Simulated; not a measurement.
# What PBE and CCSD(T) cost for C2H4OS

C2H4OS has 8 atoms, and is taken here as neutral and with spin multiplicity 1. A run at the CCSD(T)/def2-TZVPP level (191 basis functions) took 64 s, on 2 threads of an Arm Neoverse V2. Every run below took under five minutes.

Neighbour distances include: C–S 1.78 to 1.97 Å, C–C 1.30 Å, S–H 1.35 Å, O–H 0.96 to 0.97 Å. No bond of normal length joins H2O and C2H2S, which come within 2.12 Å. Single points, computed with an electronic-structure code. Settings: def2-TZVPP (191 functions). Each one ran with 2 threads of an Arm Neoverse V2.
- PBE-D4: 2.0 s; energy −551.63431 hartree
- r²SCAN-D4: 3.9 s; energy −551.86823 hartree
- B3LYP-D4: 4.4 s; energy −552.00964 hartree
- PBE0-D4: 2.7 s; energy −551.66680 hartree, HOMO–LUMO gap 7.07 eV
- ωB97M-V: 8.0 s; energy −551.90077 hartree
- CCSD(T) (8 frozen orbitals): 64 s; energy −551.20914 hartree, correlation energy −0.81136 hartree

At the same numerical settings on the same kind of machine, r²SCAN-D4 took about 2.0 times as long as PBE-D4, ωB97M-V about 4.1 times and CCSD(T) about 32 times.

The CCSD(T) run was launched with `dft run in.yaml --threads 2 --pin off --events-out ev --progress --plain --max-ram 4352MiB`.

Times are wall-clock times, each measured once on a shared host, where other jobs can slow it. The program was a development build of December 2026, and later builds may differ in speed. Unless noted, its times include a search for a lower state from other starts. Results belong to these settings; their convergence is not shown here.
